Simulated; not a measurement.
# How long does r²SCAN take for CH3GaO?

CH3GaO has 6 atoms, and is taken here as neutral and with spin multiplicity 1. A run at the r²SCAN-D4/def2-SVP level (75 basis functions) needed 3.3 s, on 1 thread of an Intel Xeon at 2.5 GHz (Skylake/Cascade Lake). Every run below took under ten seconds.

Neighbour distances include: Ga–O 2.09 Å, Ga–C 2.15 Å, C–O 1.50 Å, O–H 0.96 Å. Single points, run with an electronic-structure code. Each run used 1 thread of an Intel Xeon at 2.5 GHz (Skylake/Cascade Lake).
- r²SCAN-D4 (def2-SVP, 75 functions; no search from other starts): 3.3 s; energy −2039.53247 hartree
- HF (STO-3G, 31 functions): 3.9 s; energy −2013.76910 hartree

No cost ratio is given, since the runs differ in settings.

The r²SCAN-D4/def2-SVP run was launched with `dft run input.yaml --threads 1 --pin off --max-ram 2610MiB --events-out events.jsonl --progress --plain --runs-dir runs`.

Each time is the wall time of a single run on a host shared with other jobs, which makes it rough. The times of the program are those of a development build of December 2026. Unless noted, its times include a search for a lower state from other starts. Results belong to these settings; their convergence is not shown here.
